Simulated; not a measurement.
# C5H9NSi: results and run times by method

C5H9NSi (SMILES C#CC(=C[SiH3])NC) has 16 atoms, and is taken here as neutral and with spin multiplicity 1. A geometry optimisation at the PBE0-D4/STO-3G level (48 basis functions) took 36 s, on 1 thread of an Arm Neoverse V2.

Neighbour distances at the start include: Si–C 1.80 Å, C–N 1.38 to 1.43 Å, C–C 1.22 to 1.42 Å, Si–H 1.46 to 1.49 Å. Geometry optimisations, computed with an electronic-structure code. Settings: STO-3G (48 functions).

| Method | Energy (hartree) | Dipole (D) | Wall time | Hardware | Notes |
| --- | --- | --- | --- | --- | --- |
| PBE-D4 | −533.16939 | 1.49 | 39 s | 1 thread, Arm Neoverse V2 |  |
| HF | −531.50156 | 1.27 | 18 s | 1 thread, Intel Xeon 6975P-C (Granite Rapids) | unrestricted |
| PBE0-D4 | −533.26101 | 1.37 | 36 s | 1 thread, Arm Neoverse V2 | no search from other starts |

No ratio to PBE-D4 is drawn for PBE0-D4, since the runs differ in settings. ⟨S²⟩ of the unrestricted determinant reaches 0.70, against 0.00 for a pure spin state.

The PBE0-D4 run was launched with `dft run input.yaml --threads 1 --pin off --max-ram 2048MiB --backend cpu --events-out ev --progress --plain --runs-dir out`.

Times are wall-clock times, each measured once on a host shared with other jobs, which makes it rough. The program was a development build of December 2026, and later builds may differ in speed. Unless noted, its times include a search for a lower state from other starts. Results belong to these settings; their convergence is not shown here.
